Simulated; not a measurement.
The cost of calculations on WOF4

The system is a periodic cell of composition WOF4. A run at the r²SCAN level (24 atoms, 4×4×4 k mesh) took 3.5 min, on 1 thread of an Arm Neoverse V1. Every run below took under five minutes.

Cell: 24 atoms, space group I-4, edges of 8.361 Å, angles of 98.4°, 98.4° and 134.9°, 15.93 Å³ per atom. Single points with forces, stress, populations and field gradients, computed with an electronic-structure code. Settings: a 4×4×4 k mesh; no spin polarisation. Each one ran with 1 thread of an Arm Neoverse V1.

Method  Basis        Gap (eV)  Pressure (GPa)  Largest force (eV/Å)  Wall time
PBE     PAW, 420 eV  2.86      2.2             0.226                 1.9 min
r²SCAN  PAW, 500 eV  3.16      −2.1            0.507                 3.5 min

No ratio is drawn from the two times, since the runs differ in settings.

The r²SCAN run was launched with:
    dft run input.yaml --threads 1 --pin off --max-ram 2560MiB --backend cpu --events-out ev --progress --plain --runs-dir out

Times are wall-clock times, each measured once on a host shared with other jobs, which makes it rough. The program was a development build of December 2026, and later builds may differ in speed. Gaps are read on the k mesh, which can miss the band edges. The results hold for the settings shown, and need not be converged.
